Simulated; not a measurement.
# Timings for C4H7NO2: r²SCAN, CCSD(T) and more

C4H7NO2 (SMILES CCNC(=O)C=O) has 14 atoms, and is taken here as neutral and with spin multiplicity 1. A run at the CCSD(T)/def2-SVP level (133 basis functions) took 26 s, on 4 threads of an Arm Neoverse V1.

Neighbour distances include: C–O 1.21 to 1.22 Å, C–N 1.35 to 1.45 Å, C–C 1.53 Å, N–H 1.02 Å. Single points, computed with an electronic-structure code. Each run used 4 threads of an Arm Neoverse V1.

| Method | Basis | Energy (hartree) | Correlation energy (hartree) | Wall time | Notes |
| --- | --- | --- | --- | --- | --- |
| MP2 | def2-TZVPP (315 functions) | −361.19253 | −1.32226 | 7.5 s | 7 frozen orbitals |
| CCSD(T) | def2-SVP (133 functions) | −360.60592 | −1.15266 | 26 s | 7 frozen orbitals |

No ratio is drawn from the two times, since the runs differ in settings.

Another geometry was used too. Neighbour distances include: C–O 1.20 to 1.21 Å, C–N 1.34 to 1.44 Å, C–C 1.52 Å, N–H 1.01 Å. Single point, computed with an electronic-structure code. Settings: def2-SVP (133 functions); no search from other starts. r²SCAN-D4 took 1.6 s on 4 threads of an Arm Neoverse V1. Result: energy −361.37490 hartree.

The CCSD(T)/def2-SVP run was launched with `dft run input.yaml --threads 4 --pin off --max-ram 7830MiB --events-out events.jsonl --progress --plain --runs-dir runs`.

Times are wall-clock times, each measured once on a shared host, where other jobs can slow it. The program was a development build of December 2026, and later builds may differ in speed. Unless noted, its times include a search for a lower state from other starts. The results hold for the settings shown, and need not be converged.
